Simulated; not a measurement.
# The cost of calculations on SiNH3Cl

SiNH3Cl (SMILES [NH3+][Si]Cl) has 6 atoms, and is taken here with a charge of +1 and with spin multiplicity 3, which need not be its ground state. A run at the CCSD(T)/def2-TZVPP level (157 basis functions) needed 22 s, on 2 threads of an Intel Xeon 6975P-C (Granite Rapids).

Neighbour distances: Si–Cl 2.01 Å, Si–N 1.99 Å, N–H 1.02 to 1.03 Å. Single points, run with an electronic-structure code. Settings: unrestricted. Hardware for each run: 2 threads of an Intel Xeon 6975P-C (Granite Rapids).
- r²SCAN-D4 (def2-SVP, 65 functions; no search from other starts): 0.66 s; energy −805.57872 hartree
- HF (STO-3G, 26 functions): 0.08 s; energy −795.47171 hartree

No ratio is drawn from the two times, since the runs differ in settings.

Another geometry was used too. Neighbour distances: Si–Cl 2.00 Å, Si–N 1.90 Å, N–H 1.02 Å. Single point, run with an electronic-structure code. Settings: def2-TZVPP (157 functions); unrestricted. CCSD(T) (11 frozen orbitals) took 22 s on 2 threads of an Intel Xeon 6975P-C (Granite Rapids). Result: energy −804.94715 hartree, correlation energy −0.52609 hartree.

The CCSD(T)/def2-TZVPP run was launched with `dft run input.yaml --threads 2 --pin off --max-ram 4350MiB --events-out events.jsonl --progress --plain --runs-dir runs`.

Times are wall-clock times, each measured once on a shared host, where other jobs can slow it. The program was a development build of December 2026, and later builds may differ in speed. Unless noted, its times include a search for a lower state from other starts. The results hold for the settings shown, and need not be converged.
